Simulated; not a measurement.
# What r²SCAN and CCSD(T) cost for C2H9NOSi3

C2H9NOSi3 (SMILES CO[SiH2][SiH2][SiH2]C#N) has 16 atoms, and is taken here as neutral and with spin multiplicity 1. A run at the CCSD(T)/def2-SVP level (155 basis functions) took 46 s, on 2 threads of an Intel Xeon Platinum 8259CL (Cascade Lake). Every run below took under a minute.

Neighbour distances include: Si–Si 2.35 Å, Si–O 1.67 Å, Si–C 1.86 Å, C–O 1.42 Å. Single points, run with an electronic-structure code. Hardware for each run: 2 threads of an Intel Xeon Platinum 8259CL (Cascade Lake).

| Method | Basis | Energy (hartree) | Correlation energy (hartree) | Wall time | Notes |
| --- | --- | --- | --- | --- | --- |
| MP2 | def2-TZVPP (376 functions) | −1078.34782 | −1.11742 | 31 s | 19 frozen orbitals |
| CCSD(T) | def2-SVP (155 functions) | −1077.68300 | −1.00990 | 46 s | 19 frozen orbitals |

No ratio is drawn from the two times, since the runs differ in settings.

Another geometry was used too. Neighbour distances include: Si–Si 2.30 to 2.33 Å, Si–O 1.62 Å, Si–C 1.87 Å, C–O 1.39 Å. Single point, run with an electronic-structure code. Settings: def2-SVP (155 functions); no search from other starts. r²SCAN-D4 took 4.5 s on 2 threads of an Intel Xeon Platinum 8259CL (Cascade Lake). Result: energy −1079.44929 hartree, HOMO–LUMO gap 5.35 eV.

The CCSD(T)/def2-SVP run was launched with `dft run input.yaml --threads 2 --pin off --max-ram 5220MiB --events-out events.jsonl --progress --plain --runs-dir runs`.

Each time is the wall time of a single run on a host shared with other jobs, which makes it rough. The times of the program are those of a development build of December 2026. Unless noted, its times include a search for a lower state from other starts. The results hold for the settings shown, and need not be converged.
